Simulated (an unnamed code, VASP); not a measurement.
The cost of calculations on FeP2

The system is a crystal of composition FeP2. A run at the HSE06 level (6 atoms, 4×4×6 k mesh) took 2.0 min in the unnamed code, on 4 threads of an Arm Neoverse V1.

Cell: 6 atoms, space group Pnnm, edges of 4.929, 5.633 and 2.717 Å, angles of 90°, 12.57 Å³ per atom. Single points with forces and stress, computed with the unnamed code. Settings: no spin polarisation.

Method  Basis        k mesh  Gap (eV)  Pressure (GPa)  Largest force (eV/Å)  Wall time  Hardware                                                 Notes
PBE     PAW, 420 eV  4×4×6   0.46      2.2             0.202                 5.0 s      4 threads, Intel Xeon at 2.5 GHz (Skylake/Cascade Lake)  also fields on a grid
r²SCAN  PAW, 500 eV  6×4×10  0.69      0.0             0.003                 9.5 s      4 threads, Arm Neoverse V1                               also bands on a path and fields on a grid
HSE06   PAW, 420 eV  4×4×6   1.73      −4.1            0.190                 2.0 min    4 threads, Arm Neoverse V1                               also bands on a path
PBE0    PAW, 420 eV  4×4×6   2.45      −4.3            0.204                 2.0 min    4 threads, Arm Neoverse V1                               also bands on a path

No ratio to PBE is drawn for r²SCAN, HSE06 or PBE0, since the runs differ in hardware and settings. The gap is 1.27 eV wider with HSE06 than with PBE.

Starting cell: 6 atoms, space group Pnnm, edges of 4.918, 5.627 and 2.715 Å, angles of 90°, 12.52 Å³ per atom. Relaxation of cell and atoms, run with VASP 6.6.1. Settings: plane waves to 660 eV with PAW (Fe, P); an 8×6×14 k mesh; no spin polarisation; r²SCAN. Result: relaxed volume 12.55 Å³/atom, gap 0.66 eV.

The HSE06 run was launched with:
    dft run input.yaml --threads 4 --pin off --max-ram 5529MiB --backend cpu --events-out ev --progress --plain --runs-dir out

Each time is the wall time of a single run on a shared host, where other jobs can slow it. The unnamed code was a development build of December 2026, and later builds may differ in speed. Gaps are read on the k mesh, which can miss the band edges. The results hold for the settings shown, and need not be converged.
